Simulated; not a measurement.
# Timings for Na2MnGe2Se6: PBE and r²SCAN

The system is a periodic cell of composition Na2MnGe2Se6. A run at the r²SCAN level (22 atoms, 4×4×4 k mesh) took 35 s, on 6 threads of an Intel Xeon Platinum 8488C (Sapphire Rapids). Every run below took under a minute.

Cell: 22 atoms, space group I4/mcm, edges of 11.008 Å, angles of 138.7°, 138.7° and 59.9°, 26.19 Å³ per atom. Single points with forces and stress, computed with an electronic-structure code. Settings: a 4×4×4 k mesh; no spin polarisation. Each run used 6 threads of an Intel Xeon Platinum 8488C (Sapphire Rapids).
- PBE (plane waves to 420 eV with PAW (an earlier set)): 20 s; no gap, pressure 0.4 GPa, largest force 1.355 eV/Å
- r²SCAN (plane waves to 500 eV with PAW (an earlier set)): 35 s; no gap, pressure −1.1 GPa, largest force 1.320 eV/Å

No ratio is drawn from the two times, since the runs differ in settings. The forces show that the atoms are well away from equilibrium.

The r²SCAN run was launched with `dft run input.yaml --threads 6 --pin off --max-ram 14336MiB --backend cpu --events-out ev --progress --plain --runs-dir out`.

Each time is the wall time of a single run on a host shared with other jobs, which makes it rough. The times of the program are those of a development build of December 2026. The results hold for the settings shown, and need not be converged.
